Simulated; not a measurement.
# Timings for CH3FMoO2S: r²SCAN, CCSD(T) and more

CH3FMoO2S has 9 atoms, and is taken here as neutral and with spin multiplicity 1. A run at the CCSD(T)/def2-SVP level (120 basis functions) needed 36 s, on 2 threads of an Arm Neoverse V2. Every run below took under a minute.

Neighbour distances include: Mo–S 2.11 Å, Mo–F 1.86 Å, Mo–O 1.66 to 2.39 Å, C–O 1.21 Å. Single points, computed with an electronic-structure code. Settings: core potential. Each one ran with 2 threads of an Arm Neoverse V2.

| Method | Basis | Energy (hartree) | Correlation energy (hartree) | Wall time | Notes |
| --- | --- | --- | --- | --- | --- |
| MP2 | def2-TZVPP (264 functions) | −755.69348 | −1.68725 | 11 s | 9 frozen orbitals |
| CCSD(T) | def2-SVP (120 functions) | −754.78413 | −1.30637 | 36 s | 9 frozen orbitals |

No ratio is drawn from the two times, since the runs differ in settings.

Another geometry was used too. Neighbour distances include: Mo–S 2.15 Å, Mo–F 1.80 Å, Mo–O 1.63 to 2.40 Å, C–O 1.20 Å. Single point, run with an electronic-structure code. Settings: def2-SVP (120 functions); no search from other starts; core potential. r²SCAN-D4 took 3.3 s on 2 threads of an Arm Neoverse V2. Result: energy −756.22248 hartree, HOMO–LUMO gap 2.87 eV.

The CCSD(T)/def2-SVP run was launched with `dft run input.yaml --threads 2 --pin off --max-ram 5220MiB --events-out events.jsonl --progress --plain --runs-dir runs`.

Each time is the wall time of a single run on a shared host, where other jobs can slow it. The times of the program are those of a development build of December 2026. Unless noted, its times include a search for a lower state from other starts. The results hold for the settings shown, and need not be converged.
